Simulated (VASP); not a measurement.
# The cost of calculations on CoPtF6

The system is a crystal of composition CoPtF6. A run at the r²SCAN+U level (8 atoms, 4×4×4 k mesh) took 12 min in VASP, with 1 MPI rank on an Intel Xeon Platinum 8559C (Emerald Rapids).

Cell: 8 atoms, space group R-3, edges of 5.508 Å, angles of 54.8°, 12.97 Å³ per atom. Single point with forces, stress and populations, computed with VASP 6.6.1. Settings: plane waves to 660 eV with PAW (Co, F, Pt); a 4×4×4 k mesh; spin-polarised. r²SCAN+U (U = 3.74 eV on Co) took 12 min with 1 MPI rank on an Intel Xeon Platinum 8559C (Emerald Rapids). Result: gap 2.78 eV, pressure 5.2 GPa, largest force 1.026 eV/Å, net moment 3.00 μB.

The forces show that the atoms are well away from equilibrium. The time of r²SCAN+U includes a first step with PBE, which took 2.3 min.

Another cell: 8 atoms, space group R-3, edges of 5.434 Å, angles of 54.8°, 12.46 Å³ per atom. Single point with forces, stress and populations, run with VASP 6.6.1. Settings: plane waves to 600 eV with PAW (Co, F, Pt); a 5×5×5 k mesh; spin-polarised; symmetry off. PBE+U (U = 3.32 eV on Co) took 19 min with 1 MPI rank on an Intel Xeon Platinum 8488C (Sapphire Rapids). Result: gap 2.51 eV, pressure 16.5 GPa, largest force 1.806 eV/Å, net moment 3.00 μB.

The forces show that the atoms are well away from equilibrium.

Each step of the r²SCAN+U run was launched with `mpirun -np 1 vasp_std > vasp.out`.

Each time is the wall time of a single run on a host shared with other jobs, which makes it rough. Gaps are read on the k mesh, which can miss the band edges. Results belong to these settings; their convergence is not shown here.
